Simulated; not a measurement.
# How long does HSE06 take for InGa7N8?

The system is a periodic cell of composition InGa7N8. A run at the HSE06 level (96 atoms, 1×1×1 k mesh) needed 45 s, on one NVIDIA GB300 GPU and 8 threads of an Arm Neoverse V2. Every run below took under a minute.

Cell: 96 atoms, space group P1, edges of 9.676, 11.170 and 10.514 Å, angles of 90°, 11.84 Å³ per atom. Single points with forces, populations and analysis of states, computed with an electronic-structure code. Settings: a 1×1×1 k mesh; no spin polarisation. Each run used one NVIDIA GB300 GPU and 8 threads of an Arm Neoverse V2.
- r²SCAN (plane waves to 500 eV with PAW): 5.8 s; gap 1.85 eV, largest force 0.133 eV/Å
- HSE06 (plane waves to 420 eV with PAW): 45 s; gap 2.72 eV, largest force 0.148 eV/Å

No ratio is drawn from the two times, since the runs differ in settings.

The HSE06 run was launched with `dft run in.yaml --threads 8 --pin off --max-ram 76000MiB --runs-dir r --events-out ev --progress --plain --backend cuda --devices 0,`.

Each time is the wall time of a single run on a host shared with other jobs, which makes it rough. Other jobs may have used the GPU too. The program was a development build of December 2026, and later builds may differ in speed. Gaps are read on the k mesh, which can miss the band edges. Results belong to these settings; their convergence is not shown here.
